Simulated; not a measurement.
# Timings for ZrH3OCl2F: BLYP and PBE0

ZrH3OCl2F has 8 atoms, and is taken here as neutral and with spin multiplicity 1. A geometry optimisation at the PBE0/def2-SVP level (110 basis functions) needed 47 s, on 2 threads of an Arm Neoverse V2. Every run below took under five minutes.

Neighbour distances at the start: Zr–Cl 2.33 to 2.34 Å, Zr–F 1.88 Å, Zr–H 1.85 Å, O–H 0.97 to 0.99 Å. No bond of normal length joins ZrHCl2F and H2O, which come within 1.87 Å. Geometry optimisation, computed with an electronic-structure code. Settings: def2-SVP (110 functions); core potential. PBE0 took 47 s on 2 threads of an Arm Neoverse V2. Result: energy −1143.66017 hartree, dipole 5.10 D.

Neighbour distances at the start: Zr–Cl 2.35 Å, Zr–F 1.91 Å, Zr–H 1.85 Å, O–H 0.98 to 1.00 Å. No bond of normal length joins ZrHCl2F and H2O, which come within 1.86 Å. Geometry optimisation, run with an electronic-structure code. Settings: def2-SVP (110 functions); core potential. BLYP-D4 took 70 s on 2 threads of an Arm Neoverse V1. Result: energy −1144.10221 hartree, dipole 4.88 D.

The PBE0 run was launched with `dft run input.yaml --threads 2 --pin off --max-ram 3072MiB --backend cpu --events-out ev --progress --plain --runs-dir out`.

Each time is the wall time of a single run on a host shared with other jobs, which makes it rough. The program was a development build of December 2026, and later builds may differ in speed. Unless noted, its times include a search for a lower state from other starts. Results belong to these settings; their convergence is not shown here.
